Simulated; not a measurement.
What r²SCAN and PBE0 cost for Al2HO2F

Al2HO2F has 6 atoms, and is taken here as neutral and with spin multiplicity 3, which need not be its ground state. A run at the PBE0/def2-TZVPD level (215 basis functions) took 38 s, on 1 thread of an Intel Xeon 6975P-C (Granite Rapids). Every run below took under a minute.

Neighbour distances: Al–Al 2.40 Å, Al–F 1.64 Å, Al–O 1.74 to 1.76 Å, Al–H 1.57 Å. Single point, run with an electronic-structure code. Settings: def2-TZVPD (215 functions); unrestricted. PBE0 took 38 s on 1 thread of an Intel Xeon 6975P-C (Granite Rapids). Result: energy −735.45657 hartree.

Another geometry was used too. Neighbour distances: Al–Al 2.45 Å, Al–F 1.63 Å, Al–O 1.75 Å, Al–H 1.48 Å. Single point, run with an electronic-structure code. Settings: def2-SVP (83 functions); unrestricted; no search from other starts. r²SCAN-D4 took 4.5 s on 1 thread of an Intel Xeon 6975P-C (Granite Rapids). Result: energy −735.29217 hartree.

The PBE0/def2-TZVPD run was launched with:
    dft run input.yaml --threads 1 --pin off --max-ram 2610MiB --events-out events.jsonl --progress --plain --runs-dir runs

Times are wall-clock times, each measured once on a host shared with other jobs, which makes it rough. The program was a development build of December 2026, and later builds may differ in speed. Unless noted, its times include a search for a lower state from other starts. Results belong to these settings; their convergence is not shown here.
